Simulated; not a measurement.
C2FOS: results and run times by method

C2FOS (SMILES [O]SC#CF) has 5 atoms, and is taken here as neutral and with spin multiplicity 2. A run at the r²SCAN-D4/def2-SVP level (74 basis functions) needed 2.5 s, on 1 thread of an Arm Neoverse V2.

Neighbour distances: S–O 1.47 Å, C–S 1.72 Å, C–F 1.28 Å, C–C 1.20 Å. Single points, run with an electronic-structure code. Settings: unrestricted. Each one ran with 1 thread of an Arm Neoverse V2.

Method     Basis                    Energy (hartree)  Wall time  Notes
r²SCAN-D4  def2-SVP (74 functions)  −648.83718        2.5 s      no search from other starts
HF         STO-3G (29 functions)    −639.68793        0.40 s

No ratio is drawn from the two times, since the runs differ in settings.

The r²SCAN-D4/def2-SVP run was launched with:
    dft run input.yaml --threads 1 --pin off --max-ram 2610MiB --events-out events.jsonl --progress --plain --runs-dir runs

Times are wall-clock times, each measured once on a host shared with other jobs, which makes it rough. The program was a development build of December 2026, and later builds may differ in speed. Unless noted, its times include a search for a lower state from other starts. The results hold for the settings shown, and need not be converged.
